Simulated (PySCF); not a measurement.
C4H13NSi2 at 3 levels of theory: results, times and hardware

C4H13NSi2 (SMILES C=C(C)[SiH](C)N[SiH3]) has 20 atoms, and is taken here as neutral and with spin multiplicity 1. An NMR calculation at the LC-ωPBE/IGLO-II level (258 basis functions) needed 73 s in PySCF, on 1 thread of an Intel Xeon at 2.6 GHz.

Neighbour distances include: Si–N 1.73 to 1.74 Å, Si–C 1.89 to 1.90 Å, C–C 1.33 to 1.50 Å, Si–H 1.46 to 1.47 Å. NMR calculations, run with PySCF 2.14.0 (with in-house routines). Settings: density fitting. Each run used 1 thread of an Intel Xeon at 2.6 GHz.

Method   Basis                     Mean C shielding (ppm)  Mean H shielding (ppm)  HOMO–LUMO gap (eV)  Wall time  Notes
HCTH407  pcSseg-1 (198 functions)  109.3                   28.81                   4.80                76 s
LC-ωPBE  IGLO-II (258 functions)   114.2                   29.27                   11.99               73 s       also field gradients
PBE0     MINI (56 functions)       159.6                   28.81                   6.83                5.9 s

No ratio to HCTH407/pcSseg-1 is drawn for LC-ωPBE/IGLO-II or PBE0/MINI, since the runs differ in settings.

Each time is the wall time of a single run on a host shared with other jobs, which makes it rough. Results belong to these settings; their convergence is not shown here.
